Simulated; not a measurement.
# The cost of calculations on C3H6FNO

C3H6FNO (SMILES CN1COC1F) has 12 atoms, and is taken here as neutral and with spin multiplicity 1. A run at the CCSD(T)/def2-TZVPP level (270 basis functions) took 2.8 min, on 4 threads of an Intel Xeon Platinum 8488C (Sapphire Rapids). Every run below took under five minutes.

Neighbour distances: C–F 1.38 Å, C–O 1.39 to 1.43 Å, C–N 1.43 to 1.45 Å, C–H 1.09 to 1.10 Å. Single points, run with an electronic-structure code. Each one ran with 4 threads of an Intel Xeon Platinum 8488C (Sapphire Rapids).

| Method | Basis | Energy (hartree) | Correlation energy (hartree) | HOMO–LUMO gap (eV) | Dipole (D) | Wall time | Notes |
| --- | --- | --- | --- | --- | --- | --- | --- |
| PBE-D4 | def2-TZVPP (270 functions) | −347.46424 | – | 5.97 | 2.03 | 1.9 s | also forces |
| r²SCAN-D4 | def2-TZVPP (270 functions) | −347.67017 | – | 6.76 | 2.09 | 3.2 s | also forces |
| PBE0-D4 | def2-TZVPP (270 functions) | −347.47807 | – | 8.37 | – | 2.4 s |  |
| ωB97M-V | def2-TZVPP (270 functions) | −347.72943 | – | 12.26 | 2.13 | 7.5 s | also forces |
| ωB97X-V | def2-TZVPP (270 functions) | −347.74334 | – | 12.75 | – | 5.5 s |  |
| B2PLYP | def2-TZVPP (270 functions) | −347.59429 | – | – | – | 4.5 s | 6 frozen orbitals |
| MP2 | def2-QZVPP (522 functions) | −347.23610 | −1.27562 | – | – | 25 s | 6 frozen orbitals |
| CCSD(T) | def2-TZVPP (270 functions) | −347.20854 | −1.26362 | – | – | 2.8 min | 6 frozen orbitals |

With matching settings and hardware, r²SCAN-D4/def2-TZVPP took about 1.7 times as long as PBE-D4/def2-TZVPP, and ωB97M-V/def2-TZVPP about 4.0 times. No ratio to PBE-D4/def2-TZVPP is drawn for the other higher levels, since the runs differ in settings.

The CCSD(T)/def2-TZVPP run was launched with `dft run in.yaml --threads 4 --pin off --events-out ev --progress --plain --max-ram 10444MiB`.

Times are wall-clock times, each measured once on a host shared with other jobs, which makes it rough. The times of the program are those of a development build of December 2026. Unless noted, its times include a search for a lower state from other starts. Results belong to these settings; their convergence is not shown here.
